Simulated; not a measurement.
# Timings for TiZn2Se4: PBEsol and r²SCAN

The system is a crystal of composition TiZn2Se4. A relaxation of cell and atoms at the r²SCAN+rVV10 level (7 atoms, 6×6×4 k mesh) needed 6.0 min, on 4 threads of an Arm Neoverse V1. Every run below took under ten minutes.

Starting cell: 7 atoms, space group C2/m, edges of 6.593, 6.593 and 6.486 Å, angles of 115.1°, 115.1° and 33.2°, 19.75 Å³ per atom. Relaxation of cell and atoms, run with an electronic-structure code. Settings: plane waves to 500 eV with PAW; a 6×6×4 k mesh; no spin polarisation. r²SCAN+rVV10 took 6.0 min on 4 threads of an Arm Neoverse V1. Result: relaxed volume 22.12 Å³/atom, no gap.

Starting cell: 7 atoms, space group C2/m, edges of 7.403, 7.403 and 6.756 Å, angles of 116.7°, 116.7° and 29.8°, 23.30 Å³ per atom. Relaxation of cell and atoms, run with an electronic-structure code. Settings: plane waves to 420 eV with PAW; a 6×6×4 k mesh; no spin polarisation. PBEsol took 93 s on 4 threads of an Arm Neoverse V1. Result: relaxed volume 19.75 Å³/atom, no gap.

The r²SCAN+rVV10 run was launched with `dft run input.yaml --threads 4 --pin off --max-ram 4608MiB --backend cpu --events-out ev --progress --plain --runs-dir out`.

Times are wall-clock times, each measured once on a shared host, where other jobs can slow it. The program was a development build of December 2026, and later builds may differ in speed. Results belong to these settings; their convergence is not shown here.
